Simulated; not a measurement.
# Timings for Hg3ZnTe4: PBE and r²SCAN

The system is a crystal of composition Hg3ZnTe4. A run at the r²SCAN level (8 atoms, 6×6×6 k mesh) finished in 92 s, on 2 threads of an AMD EPYC 7R43 (Zen 3).

Cell: 8 atoms, space group I-42m, edges of 7.901 Å, angles of 131.8°, 131.8° and 70.6°, 33.60 Å³ per atom. Single points with forces, stress and bands on a path, run with an electronic-structure code. Settings: a 6×6×6 k mesh; no spin polarisation. Hardware for each run: 2 threads of an AMD EPYC 7R43 (Zen 3).

| Method | Basis | Gap (eV) | Pressure (GPa) | Largest force (eV/Å) | Wall time |
| --- | --- | --- | --- | --- | --- |
| PBE | PAW, 420 eV | none | 1.4 | 0.006 | 49 s |
| r²SCAN | PAW, 500 eV | none | 0.0 | 0.003 | 92 s |

No cost ratio is given, since the runs differ in settings.

The r²SCAN run was launched with `dft run input.yaml --threads 2 --pin off --max-ram 3686MiB --backend cpu --events-out ev --progress --plain --runs-dir out`.

Each time is the wall time of a single run on a host shared with other jobs, which makes it rough. The times of the program are those of a development build of December 2026. Results belong to these settings; their convergence is not shown here.
